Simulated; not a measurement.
# How long does CCSD(T) take for C3H8AlCl?

C3H8AlCl (SMILES [CH3][AlH][CH2]CCl) has 13 atoms, and is taken here as neutral and with spin multiplicity 1. A run at the CCSD(T)/def2-TZVPP level (289 basis functions) needed 4.0 min, on 4 threads of an Arm Neoverse V1.

Neighbour distances include: C–Cl 1.81 Å, Al–C 1.95 to 1.97 Å, C–C 1.50 Å, Al–H 1.59 Å. Single points, computed with an electronic-structure code. Each run used 4 threads of an Arm Neoverse V1.

| Method | Basis | Energy (hartree) | Correlation energy (hartree) | HOMO–LUMO gap (eV) | Dipole (D) | Wall time | Notes |
| --- | --- | --- | --- | --- | --- | --- | --- |
| PBE-D4 | def2-TZVPP (289 functions) | −821.33962 | – | 4.44 | 2.26 | 3.5 s | also forces |
| r²SCAN-D4 | def2-TZVPP (289 functions) | −821.69837 | – | 5.06 | 2.40 | 6.5 s | also forces |
| PBE0-D4 | def2-TZVPP (289 functions) | −821.42257 | – | 6.49 | – | 4.2 s |  |
| ωB97M-V | def2-TZVPP (289 functions) | −821.71636 | – | 10.22 | 2.31 | 16 s | also forces |
| ωB97X-V | def2-TZVPP (289 functions) | −821.68981 | – | 10.71 | – | 11 s |  |
| B2PLYP | def2-TZVPP (289 functions) | −821.46557 | – | – | – | 7.5 s | 13 frozen orbitals |
| MP2 | def2-QZVPP (551 functions) | −820.62688 | −0.85780 | – | – | 33 s | 13 frozen orbitals |
| CCSD(T) | def2-TZVPP (289 functions) | −820.63839 | −0.89497 | – | – | 4.0 min | 13 frozen orbitals |

With matching settings and hardware, r²SCAN-D4/def2-TZVPP took about 1.9 times as long as PBE-D4/def2-TZVPP, and ωB97M-V/def2-TZVPP about 4.4 times. No ratio to PBE-D4/def2-TZVPP is drawn for the other higher levels, since the runs differ in settings.

The CCSD(T)/def2-TZVPP run was launched with `dft run in.yaml --threads 4 --pin off --events-out ev --progress --plain --max-ram 10444MiB`.

Each time is the wall time of a single run on a shared host, where other jobs can slow it. The times of the program are those of a development build of December 2026. Unless noted, its times include a search for a lower state from other starts. The results hold for the settings shown, and need not be converged.
